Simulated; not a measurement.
Timings for CHBF: PBE0 and CCSD(T)

CHBF (SMILES [CH+]=BF) has 4 atoms, and is taken here with a charge of +1 and with spin multiplicity 3, which need not be its ground state. A run at the CCSD(T)/def2-TZVPP level (107 basis functions) finished in 22 s, on 1 thread of an Intel Xeon at 2.5 GHz (Skylake/Cascade Lake). Every run below took under a minute.

Neighbour distances: B–F 1.24 Å, B–C 1.43 Å, C–H 1.09 Å. Single points, computed with an electronic-structure code. Settings: unrestricted. Hardware for each run: 1 thread of an Intel Xeon at 2.5 GHz (Skylake/Cascade Lake).

Method   Basis                       Energy (hartree)  Correlation energy (hartree)  Wall time  Notes
PBE0     def2-TZVPD (123 functions)  −162.87062        –                             7.8 s      also forces
CCSD(T)  def2-TZVPP (107 functions)  −162.74349        −0.44519                      22 s       3 frozen orbitals

No cost ratio is given, since the runs differ in settings.

The CCSD(T)/def2-TZVPP run was launched with:
    dft run input.yaml --threads 1 --pin off --max-ram 2610MiB --events-out events.jsonl --progress --plain --runs-dir runs

Times are wall-clock times, each measured once on a shared host, where other jobs can slow it. The program was a development build of December 2026, and later builds may differ in speed. Unless noted, its times include a search for a lower state from other starts. The results hold for the settings shown, and need not be converged.
